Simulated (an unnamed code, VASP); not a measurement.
# Timings for Ni3In2S2: PBE, HSE06 and more

The system is a crystal of composition Ni3In2S2. A run at the HSE06 level (7 atoms, 6×6×6 k mesh) needed 10 min in the unnamed code, on 4 threads of an Intel Xeon at 2.7 GHz.

Cell: 7 atoms, space group R-3m, edges of 5.462 Å, angles of 59°, 16.08 Å³ per atom. Single points with forces and stress, computed with the unnamed code. Settings: a 6×6×6 k mesh; no spin polarisation.

| Method | Basis | Gap (eV) | Pressure (GPa) | Largest force (eV/Å) | Wall time | Hardware | Notes |
| --- | --- | --- | --- | --- | --- | --- | --- |
| PBE | PAW, 420 eV | none | 3.4 | 0.344 | 5.5 s | 4 threads, Arm Neoverse V1 | also fields on a grid |
| r²SCAN | PAW, 500 eV | none | 0.0 | 0.002 | 29 s | 2 threads, Intel Xeon at 2.7 GHz |  |
| HSE06 | PAW, 420 eV | none | −0.2 | 0.251 | 10 min | 4 threads, Intel Xeon at 2.7 GHz | also bands on a path |

No ratio to PBE is drawn for r²SCAN or HSE06, since the runs differ in hardware and settings.

The starting cell is the same as above. Relaxations of cell and atoms, computed with VASP 6.6.1. Settings: plane waves to 600 eV with PAW (In_d, Ni, S); an 8×8×8 k mesh; no spin polarisation. Each run used 2 MPI ranks on an AMD EPYC 9R45 (Zen 5).

| Method | Relaxed volume (Å³/atom) | Gap (eV) |
| --- | --- | --- |
| PBEsol | 15.63 | none |
| r²SCAN | 16.10 | none |

The cell relaxes to 16.10 Å³ per atom with r²SCAN, against 15.63 with PBEsol.

The HSE06 run was launched with `dft run input.yaml --threads 4 --pin off --max-ram 10240MiB --backend cpu --events-out ev --progress --plain --runs-dir out`.

Times are wall-clock times, each measured once on a host shared with other jobs, which makes it rough. The unnamed code was a development build of December 2026, and later builds may differ in speed. Results belong to these settings; their convergence is not shown here.
